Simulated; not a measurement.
# Timings for C4H7GeNO: r²SCAN, CCSD(T) and more

C4H7GeNO (SMILES Cc1nc[c]([GeH3])o1) has 14 atoms, and is taken here as neutral and with spin multiplicity 1. A run at the CCSD(T)/def2-SVP level (151 basis functions) needed 3.4 min, on 2 threads of an AMD EPYC (Zen 3). Every run below took under five minutes.

Neighbour distances include: Ge–C 1.94 Å, C–O 1.37 to 1.38 Å, C–N 1.31 to 1.38 Å, C–C 1.38 to 1.49 Å. Single points, computed with an electronic-structure code. Hardware for each run: 2 threads of an AMD EPYC (Zen 3).
- PBE0 (def2-SVPD, 217 functions; also forces): 36 s; energy −2362.55579 hartree, HOMO–LUMO gap 6.47 eV, dipole 1.20 D
- MP2 (def2-TZVPP, 332 functions; 15 frozen orbitals): 56 s; energy −2361.64579 hartree, correlation energy −1.33534 hartree
- CCSD(T) (def2-SVP, 151 functions; 15 frozen orbitals): 3.4 min; energy −2360.91280 hartree, correlation energy −1.19053 hartree

No ratio to PBE0/def2-SVPD is drawn for MP2/def2-TZVPP or CCSD(T)/def2-SVP, since the runs differ in settings.

Another geometry was used too. Neighbour distances include: Ge–C 1.92 Å, C–O 1.34 to 1.36 Å, C–N 1.30 to 1.36 Å, C–C 1.36 to 1.48 Å. Single point, computed with an electronic-structure code. Settings: def2-SVP (151 functions); no search from other starts. r²SCAN-D4 took 6.9 s on 2 threads of an AMD EPYC (Zen 3). Result: energy −2362.96062 hartree, HOMO–LUMO gap 5.08 eV.

The CCSD(T)/def2-SVP run was launched with `dft run input.yaml --threads 2 --pin off --max-ram 5220MiB --events-out events.jsonl --progress --plain --runs-dir runs`.

Times are wall-clock times, each measured once on a shared host, where other jobs can slow it. The times of the program are those of a development build of December 2026. Unless noted, its times include a search for a lower state from other starts. The results hold for the settings shown, and need not be converged.
